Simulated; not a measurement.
# CH4BF3O: results and run times by method

CH4BF3O has 10 atoms, and is taken here with a charge of −1 and with spin multiplicity 2. A run at the PBE-QIDH/def2-SVPD level (164 basis functions) finished in 19 s, on 4 threads of an Arm Neoverse V2. Every run below took under a minute.

Neighbour distances include: C–O 1.43 Å, B–F 1.35 to 1.36 Å, B–O 1.70 Å, O–H 0.97 Å. Single point, computed with an electronic-structure code. Settings: def2-SVPD (164 functions); unrestricted; no search from other starts. PBE0 took 5.7 s on 2 threads of an Arm Neoverse V2. Result: energy −439.51589 hartree.

Another geometry was used too. Neighbour distances include: C–O 1.44 Å, B–F 1.35 to 1.36 Å, B–O 1.69 Å, O–H 0.96 Å. Single point with forces, run with an electronic-structure code. Settings: def2-SVPD (164 functions); unrestricted. PBE-QIDH (6 frozen orbitals) took 19 s on 4 threads of an Arm Neoverse V2. Result: energy −439.36609 hartree.

The PBE-QIDH run was launched with `dft run in.yaml --threads 4 --pin off --events-out ev --progress --plain --max-ram 10444MiB`.

Times are wall-clock times, each measured once on a shared host, where other jobs can slow it. The program was a development build of December 2026, and later builds may differ in speed. Unless noted, its times include a search for a lower state from other starts. The results hold for the settings shown, and need not be converged.
